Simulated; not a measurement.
# OsP2 at 2 levels of theory: results, times and hardware

The system is a crystal of composition OsP2. A relaxation of cell and atoms at the r²SCAN level (6 atoms, 6×6×10 k mesh) took 2.0 min, on 1 thread of an Arm Neoverse V2. Every run below took under five minutes.

Starting cell: 6 atoms, space group Pnnm, edges of 5.095, 5.907 and 2.946 Å, angles of 90°, 14.77 Å³ per atom. Relaxations of cell and atoms, computed with an electronic-structure code. Settings: a 6×6×10 k mesh; no spin polarisation.

| Method | Basis | Relaxed volume (Å³/atom) | Gap (eV) | Wall time | Hardware |
| --- | --- | --- | --- | --- | --- |
| PBE | PAW, 420 eV | 14.95 | 0.79 | 2.2 min | 1 thread, Arm Neoverse N1 |
| r²SCAN | PAW, 500 eV | 14.78 | 0.95 | 2.0 min | 1 thread, Arm Neoverse V2 |

No ratio is drawn from the two times, since the runs differ in hardware and settings.

The r²SCAN run was launched with `dft run input.yaml --threads 1 --pin off --max-ram 2560MiB --backend cpu --events-out ev --progress --plain --runs-dir out`.

Each time is the wall time of a single run on a host shared with other jobs, which makes it rough. The times of the program are those of a development build of December 2026. Gaps are read on the k mesh, which can miss the band edges. The results hold for the settings shown, and need not be converged.
